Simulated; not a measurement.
Timings for C6H10Si: r²SCAN, CCSD(T) and more

C6H10Si (SMILES C=CC1C=CC[SiH2]1) has 17 atoms, and is taken here as neutral and with spin multiplicity 1. A run at the CCSD(T)/def2-SVP level (152 basis functions) needed 24 s, on 4 threads of an Arm Neoverse V2.

Neighbour distances: Si–C 1.90 to 1.92 Å, C–C 1.34 to 1.51 Å, Si–H 1.49 to 1.50 Å, C–H 1.09 to 1.11 Å. Single points, computed with an electronic-structure code. Hardware for each run: 4 threads of an Arm Neoverse V2.

Method   Basis                       Energy (hartree)  Correlation energy (hartree)  Wall time  Notes
MP2      def2-TZVPP (368 functions)  −523.12125        −1.10426                      8.7 s      11 frozen orbitals
CCSD(T)  def2-SVP (152 functions)    −522.68021        −1.01904                      24 s       11 frozen orbitals

No ratio is drawn from the two times, since the runs differ in settings.

Another geometry was used too. Neighbour distances: Si–C 1.91 to 1.92 Å, C–C 1.32 to 1.51 Å, Si–H 1.46 to 1.47 Å, C–H 1.08 to 1.09 Å. Single point, run with an electronic-structure code. Settings: def2-SVP (152 functions); no search from other starts. r²SCAN-D4 took 1.9 s on 4 threads of an Arm Neoverse V2. Result: energy −523.66977 hartree.

The CCSD(T)/def2-SVP run was launched with:
    dft run input.yaml --threads 4 --pin off --max-ram 7830MiB --events-out events.jsonl --progress --plain --runs-dir runs

Each time is the wall time of a single run on a host shared with other jobs, which makes it rough. The program was a development build of December 2026, and later builds may differ in speed. Unless noted, its times include a search for a lower state from other starts. The results hold for the settings shown, and need not be converged.
